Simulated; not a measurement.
# How long does CCSD(T) take for C2H6ClGaGeO2?

C2H6ClGaGeO2 (SMILES [Cl][GeH]1[CH2][GaH][O]C[O]1) has 13 atoms, and is taken here as neutral and with spin multiplicity 1. A run at the CCSD(T)/def2-TZVPP level (346 basis functions) needed 23 s, on one NVIDIA H100 GPU and 2 threads of an AMD EPYC 7R13 (Zen 3). Every run below took under a minute.

Neighbour distances include: Ge–Cl 2.17 Å, Ge–O 1.78 Å, Ga–O 1.79 Å, Ge–C 1.93 Å. Single points, computed with an electronic-structure code. Each run used one NVIDIA H100 GPU and 2 threads of an AMD EPYC 7R13 (Zen 3).

| Method | Basis | Energy (hartree) | Correlation energy (hartree) | HOMO–LUMO gap (eV) | Dipole (D) | Wall time | Notes |
| --- | --- | --- | --- | --- | --- | --- | --- |
| BLYP-D4 | def2-TZVPP (346 functions) | −4692.61707 | – | 4.33 | – | 3.3 s |  |
| revPBE-D4 | def2-TZVPP (346 functions) | −4692.10735 | – | 4.41 | – | 3.5 s |  |
| B97M-V | def2-TZVPP (346 functions) | −4691.61905 | – | 4.77 | – | 5.0 s |  |
| r²SCAN-D4 | def2-TZVPP (346 functions) | −4692.37391 | – | 4.87 | 2.64 | 4.7 s | also forces |
| BHLYP-D4 | def2-TZVPP (346 functions) | −4692.38535 | – | 8.66 | – | 3.8 s |  |
| HSE06-D4 | def2-TZVPP (346 functions) | −4691.60748 | – | 5.77 | – | 4.8 s |  |
| PBE0-D4 | def2-TZVPP (346 functions) | −4691.62704 | – | 6.54 | – | 3.3 s |  |
| PBE-QIDH | def2-TZVPP (346 functions) | −4690.84197 | – | – | – | 4.0 s | 27 frozen orbitals |
| MP2 | def2-QZVPP (656 functions) | −4689.44645 | −2.06265 | – | – | 9.0 s | 27 frozen orbitals |
| RPA@PBE | def2-TZVPP (346 functions) | −4689.45873 | −2.30356 | – | – | 5.5 s | 27 frozen orbitals |
| CCSD(T) | def2-TZVPP (346 functions) | −4688.84318 | −1.56475 | – | – | 23 s | 27 frozen orbitals |

No ratio to BLYP-D4/def2-TZVPP is drawn for the higher levels, because of different settings or a GPU on a shared host.

The CCSD(T)/def2-TZVPP run was launched with `dft run in.yaml --threads 2 --pin off --events-out ev --progress --plain --max-ram 22528MiB --backend cuda --devices 0, --max-vram 18GiB`.

Times are wall-clock times, each measured once on a host shared with other jobs, which makes it rough. Other jobs may have used the GPU too. The times of the program are those of a development build of December 2026. Unless noted, its times include a search for a lower state from other starts. The results hold for the settings shown, and need not be converged.
